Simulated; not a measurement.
# The cost of calculations on LiSiH2O

LiSiH2O (SMILES [Li][O][SiH2+]) has 5 atoms, and is taken here with a charge of +1 and with spin multiplicity 1. A run at the CCSD(T)/def2-TZVPP level (120 basis functions) took 3.0 s, on 2 threads of an Arm Neoverse V2. Every run below took under ten seconds.

Neighbour distances: Si–O 1.53 Å, Li–O 1.74 Å, Si–H 1.47 Å. Single points, run with an electronic-structure code. Settings: def2-TZVPP (120 functions). Hardware for each run: 2 threads of an Arm Neoverse V2.

| Method | Energy (hartree) | Correlation energy (hartree) | HOMO–LUMO gap (eV) | Wall time | Notes |
| --- | --- | --- | --- | --- | --- |
| PBE-D4 | −373.05962 | – | – | 0.65 s |  |
| r²SCAN-D4 | −373.24608 | – | – | 1.4 s |  |
| B3LYP-D4 | −373.35000 | – | – | 0.90 s |  |
| PBE0-D4 | −373.08983 | – | 6.90 | 0.85 s |  |
| ωB97M-V | −373.26510 | – | – | 3.3 s |  |
| CCSD(T) | −372.72764 | −0.40971 | – | 3.0 s | 6 frozen orbitals |

On like hardware and at like settings, ωB97M-V took about 2.3 times as long as r²SCAN-D4, and CCSD(T) about 2.0 times. No ratio to r²SCAN-D4 is drawn for B3LYP-D4 or PBE0-D4, because of a very short run.

The CCSD(T) run was launched with `dft run in.yaml --threads 2 --pin off --events-out ev --progress --plain --max-ram 4352MiB`.

Each time is the wall time of a single run on a host shared with other jobs, which makes it rough. The times of the program are those of a development build of December 2026. Unless noted, its times include a search for a lower state from other starts. Results belong to these settings; their convergence is not shown here.
